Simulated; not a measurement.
# What PBE and PBE0 cost for C10H11N3S

C10H11N3S has 25 atoms, and is taken here with a charge of −1 and with spin multiplicity 2. A run at the PBE0-D4/def2-SVP level (255 basis functions) needed 14 s, on 4 threads of an Arm Neoverse V2, building on an earlier run.

Neighbour distances: C–S 1.76 to 1.81 Å, C–N 1.19 to 1.31 Å, C–C 1.40 to 1.42 Å, C–H 1.10 to 1.11 Å. No bond of normal length joins C7H8S, CH3 and C2N3, which come within 2.34 Å. Single points, computed with an electronic-structure code. Settings: def2-SVP (255 functions); unrestricted; no search from other starts; started from an earlier run. Hardware for each run: 4 threads of an Arm Neoverse V2.
- PBE-D4: 8.5 s; energy −948.73410 hartree
- PBE0-D4: 14 s; energy −948.79381 hartree

No ratio is drawn from the two times, because of a start from an earlier run.

The PBE0-D4 run was launched with `dft run in.yaml --threads 4 --pin off --events-out ev --progress --plain --max-ram 6963MiB`.

Each time is the wall time of a single run on a shared host, where other jobs can slow it. The program was a development build of December 2026, and later builds may differ in speed. Results belong to these settings; their convergence is not shown here.
